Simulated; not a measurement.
# CH6AlBO: results and run times by method

CH6AlBO has 10 atoms, and is taken here as neutral and with spin multiplicity 1. A run at the r²SCAN-D4/def2-SVP level (90 basis functions) took 1.5 s, on 2 threads of an Arm Neoverse V1. Every run below took under ten seconds.

Neighbour distances include: Al–O 1.64 Å, C–O 1.41 Å, B–C 1.58 Å, C–H 1.10 Å. No bond of normal length joins CH4AlBO, H and H, which come within 0.80 Å. Single points, run with an electronic-structure code. Each run used 2 threads of an Arm Neoverse V1.
- r²SCAN-D4 (def2-SVP, 90 functions; no search from other starts): 1.5 s; energy −383.87388 hartree
- HF (STO-3G, 30 functions): 0.12 s; energy −378.03348 hartree

No cost ratio is given, since the runs differ in settings.

The r²SCAN-D4/def2-SVP run was launched with `dft run input.yaml --threads 2 --pin off --max-ram 4350MiB --events-out events.jsonl --progress --plain --runs-dir runs`.

Times are wall-clock times, each measured once on a shared host, where other jobs can slow it. The program was a development build of December 2026, and later builds may differ in speed. Unless noted, its times include a search for a lower state from other starts. The results hold for the settings shown, and need not be converged.
